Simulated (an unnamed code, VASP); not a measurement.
# The cost of calculations on Mg3Zn

The system is a crystal of composition Mg3Zn. A run at the HSE06 level (4 atoms, 4×4×4 k mesh) finished in 13 s in the unnamed code, on 4 threads of an Arm Neoverse V1.

Cell: 4 atoms, space group Pm-3m, edges of 4.296 Å, angles of 90°, 19.82 Å³ per atom. Single points with forces and stress, computed with the unnamed code. Settings: no spin polarisation.

| Method | Basis | k mesh | Gap (eV) | Pressure (GPa) | Wall time | Hardware | Notes |
| --- | --- | --- | --- | --- | --- | --- | --- |
| PBE | PAW, 420 eV | 4×4×4 | none | 1.3 | 0.59 s | 4 threads, Arm Neoverse V1 |  |
| r²SCAN | PAW, 500 eV | 6×6×6 | none | 0.0 | 4.2 s | 2 threads, Arm Neoverse V1 | also bands on a path |
| HSE06 | PAW, 420 eV | 4×4×4 | none | 1.2 | 13 s | 4 threads, Arm Neoverse V1 |  |

No ratio to PBE is drawn for r²SCAN or HSE06, because of different hardware or settings or a very short run.

Starting cell: 4 atoms, space group Pm-3m, edges of 4.720 Å, angles of 90°, 26.29 Å³ per atom. Relaxations of cell and atoms, run with VASP 6.6.1. Settings: a 10×10×10 k mesh; no spin polarisation.

| Method | Basis | Relaxed volume (Å³/atom) | Gap (eV) | Hardware |
| --- | --- | --- | --- | --- |
| LDA | PAW (Mg, Zn), 600 eV | 30.88 | none | 1 MPI rank, AMD EPYC (Zen 5) |
| r²SCAN | PAW (Mg, Zn), 660 eV | 32.27 | none | 1 MPI rank, Intel Xeon |

The HSE06 run was launched with `dft run input.yaml --threads 4 --pin off --max-ram 4608MiB --backend cpu --events-out ev --progress --plain --runs-dir out`.

Each time is the wall time of a single run on a host shared with other jobs, which makes it rough. The times of the unnamed code are those of a development build of December 2026. Results belong to these settings; their convergence is not shown here.
